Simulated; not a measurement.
# Timings for Cs7Pb8Br24: PBEsol and HSE06

The system is a supercell of composition Cs7Pb8Br24 with a charge of −1 per cell. A run at the HSE06 level (39 atoms, 1×1×1 shifted k mesh) needed 14 s, on one NVIDIA GB200 GPU and 8 threads of an Arm Neoverse V2.

Cell: 39 atoms, edges of 11.763 Å, angles of 90°, 41.74 Å³ per atom. Single point with forces, populations and analysis of states, run with an electronic-structure code. Settings: plane waves to 420 eV with PAW; a 1×1×1 shifted k mesh; no spin polarisation; symmetry off. HSE06 took 14 s on one NVIDIA GB200 GPU and 8 threads of an Arm Neoverse V2. Result: gap 3.82 eV, largest force 0.062 eV/Å.

Starting cell: 39 atoms, edges of 11.763 Å, angles of 90°, 41.74 Å³ per atom. Its atoms' positions may differ from those above. Relaxation of the atoms, run with an electronic-structure code. Further output: populations. Settings: plane waves to 420 eV with PAW; a 1×1×1 shifted k mesh; no spin polarisation; symmetry off. PBEsol took 7.6 s on one NVIDIA GB200 GPU and 8 threads of an Arm Neoverse V2. Result: gap 3.04 eV.

The HSE06 run was launched with `dft run in.yaml --threads 8 --pin off --max-ram 118750MiB --runs-dir r --events-out ev --progress --plain --backend cuda --devices 0, --max-vram 170GiB`.

Each time is the wall time of a single run on a host shared with other jobs, which makes it rough. Other jobs may have used the GPU too. The program was a development build of December 2026, and later builds may differ in speed. Gaps lie between the cell's highest filled and lowest empty level on the k mesh. Results belong to these settings; their convergence is not shown here.
